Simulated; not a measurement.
# What r²SCAN and CCSD(T) cost for C5H9N

C5H9N (SMILES CC1=C(N)CC1) has 15 atoms, and is taken here as neutral and with spin multiplicity 1. A run at the CCSD(T)/def2-SVP level (129 basis functions) finished in 45 s, on 2 threads of an Intel Xeon at 2.5 GHz (Skylake/Cascade Lake).

Neighbour distances: C–N 1.38 Å, C–C 1.36 to 1.56 Å, N–H 1.02 Å, C–H 1.10 to 1.11 Å. Single points, computed with an electronic-structure code. Hardware for each run: 2 threads of an Intel Xeon at 2.5 GHz (Skylake/Cascade Lake).

| Method | Basis | Energy (hartree) | Correlation energy (hartree) | Wall time | Notes |
| --- | --- | --- | --- | --- | --- |
| MP2 | def2-TZVPP (312 functions) | −250.11707 | −1.04518 | 30 s | 6 frozen orbitals |
| CCSD(T) | def2-SVP (129 functions) | −249.74365 | −0.94617 | 45 s | 6 frozen orbitals |

No ratio is drawn from the two times, since the runs differ in settings.

Another geometry was used too. Neighbour distances: C–N 1.38 Å, C–C 1.34 to 1.55 Å, N–H 1.01 Å, C–H 1.09 Å. Single point, run with an electronic-structure code. Settings: def2-SVP (129 functions); no search from other starts. r²SCAN-D4 took 5.1 s on 2 threads of an Intel Xeon at 2.5 GHz (Skylake/Cascade Lake). Result: energy −250.31831 hartree, HOMO–LUMO gap 5.32 eV.

The CCSD(T)/def2-SVP run was launched with `dft run input.yaml --threads 2 --pin off --max-ram 5220MiB --events-out events.jsonl --progress --plain --runs-dir runs`.

Each time is the wall time of a single run on a host shared with other jobs, which makes it rough. The times of the program are those of a development build of December 2026. Unless noted, its times include a search for a lower state from other starts. Results belong to these settings; their convergence is not shown here.
